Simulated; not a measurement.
# BSiNH2ClF at 4 levels of theory: results, times and hardware

BSiNH2ClF (SMILES FBN[Si]Cl) has 7 atoms, and is taken here as neutral and with spin multiplicity 1. A run at the MP2/def2-TZVPP level (205 basis functions) finished in 5.7 s, on 1 thread of an Arm Neoverse V2. Every run below took under a minute.

Neighbour distances include: Si–Cl 2.12 Å, Si–N 1.75 Å, B–F 1.33 Å, B–N 1.42 Å. Single points, computed with an electronic-structure code. Each one ran with 1 thread of an Arm Neoverse V2.
- PBE0 (def2-TZVPD, 221 functions; also forces): 11 s; energy −930.12236 hartree, HOMO–LUMO gap 5.27 eV, dipole 0.27 D
- MP2 (def2-TZVPP, 205 functions; 13 frozen orbitals): 5.7 s; energy −929.26310 hartree, correlation energy −0.83507 hartree
- CCSD(T) (def2-SVP, 88 functions; 13 frozen orbitals): 5.7 s; energy −928.64183 hartree, correlation energy −0.69489 hartree

No ratio to PBE0/def2-TZVPD is drawn for MP2/def2-TZVPP or CCSD(T)/def2-SVP, since the runs differ in settings.

Another geometry was used too. Neighbour distances include: Si–Cl 2.08 Å, Si–N 1.75 Å, B–F 1.33 Å, B–N 1.40 Å. Single point, run with an electronic-structure code. Settings: def2-SVP (88 functions); no search from other starts. r²SCAN-D4 took 2.2 s on 1 thread of an Arm Neoverse V2. Result: energy −929.96416 hartree.

The MP2/def2-TZVPP run was launched with `dft run input.yaml --threads 1 --pin off --max-ram 2610MiB --events-out events.jsonl --progress --plain --runs-dir runs`.

Each time is the wall time of a single run on a host shared with other jobs, which makes it rough. The program was a development build of December 2026, and later builds may differ in speed. Unless noted, its times include a search for a lower state from other starts. Results belong to these settings; their convergence is not shown here.
